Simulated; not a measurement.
# What r²SCAN and CCSD(T) cost for C3H2N2O2S

C3H2N2O2S (SMILES O=COc1ncns1) has 10 atoms, and is taken here as neutral and with spin multiplicity 1. A run at the CCSD(T)/def2-SVP level (126 basis functions) finished in 29 s, on 2 threads of an Intel Xeon at 2.7 GHz. Every run below took under a minute.

Neighbour distances include: N–S 1.66 Å, C–S 1.74 Å, C–O 1.19 to 1.35 Å, C–N 1.29 to 1.36 Å. Single points, run with an electronic-structure code. Each run used 2 threads of an Intel Xeon at 2.7 GHz.
- MP2 (def2-TZVPP, 287 functions; 12 frozen orbitals): 12 s; energy −772.54769 hartree, correlation energy −1.48499 hartree
- CCSD(T) (def2-SVP, 126 functions; 12 frozen orbitals): 29 s; energy −771.73756 hartree, correlation energy −1.26483 hartree

No cost ratio is given, since the runs differ in settings.

Another geometry was used too. Neighbour distances include: N–S 1.63 Å, C–S 1.75 Å, C–O 1.20 to 1.35 Å, C–N 1.29 to 1.35 Å. Single point, run with an electronic-structure code. Settings: def2-SVP (126 functions); no search from other starts. r²SCAN-D4 took 2.6 s on 2 threads of an Intel Xeon at 2.7 GHz. Result: energy −773.02376 hartree.

The CCSD(T)/def2-SVP run was launched with `dft run input.yaml --threads 2 --pin off --max-ram 4350MiB --events-out events.jsonl --progress --plain --runs-dir runs`.

Each time is the wall time of a single run on a shared host, where other jobs can slow it. The times of the program are those of a development build of December 2026. Unless noted, its times include a search for a lower state from other starts. The results hold for the settings shown, and need not be converged.
